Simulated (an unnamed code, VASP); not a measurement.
# The cost of calculations on BeScI5

The system is a crystal of composition BeScI5. A relaxation of cell and atoms at the r²SCAN+rVV10 level (7 atoms, 6×6×2 k mesh) took 2.1 h in VASP, with 1 MPI rank on an AMD EPYC (Zen 5).

Starting cell: 7 atoms, space group P4/mmm, edges of 4.831, 4.831 and 9.983 Å, angles of 90°, 33.28 Å³ per atom. Relaxation of cell and atoms, run with VASP 6.6.1. Settings: plane waves to 660 eV with PAW (Be, I, Sc_sv); a 6×6×2 k mesh; no spin polarisation. r²SCAN+rVV10 took 2.1 h with 1 MPI rank on an AMD EPYC (Zen 5). Result: relaxed volume 35.61 Å³/atom, no gap.

The time of r²SCAN+rVV10 includes a first relaxation with PBE, which took 45 min.

Starting cell: 7 atoms, space group P1, edges of 5.105, 5.115 and 7.827 Å, angles of 90.1°, 88.5° and 90.7°, 29.18 Å³ per atom. Relaxation of cell and atoms, run with the unnamed code. Settings: plane waves to 420 eV with PAW; a 4×4×2 k mesh; no spin polarisation; PBEsol. Result: relaxed volume 38.39 Å³/atom, gap 1.10 eV.

Each step of the r²SCAN+rVV10 run was launched with `mpirun -np 1 vasp_std > vasp.out`.

Times are wall-clock times, each measured once on a shared host, where other jobs can slow it. Gaps are read on the k mesh, which can miss the band edges. Results belong to these settings; their convergence is not shown here.
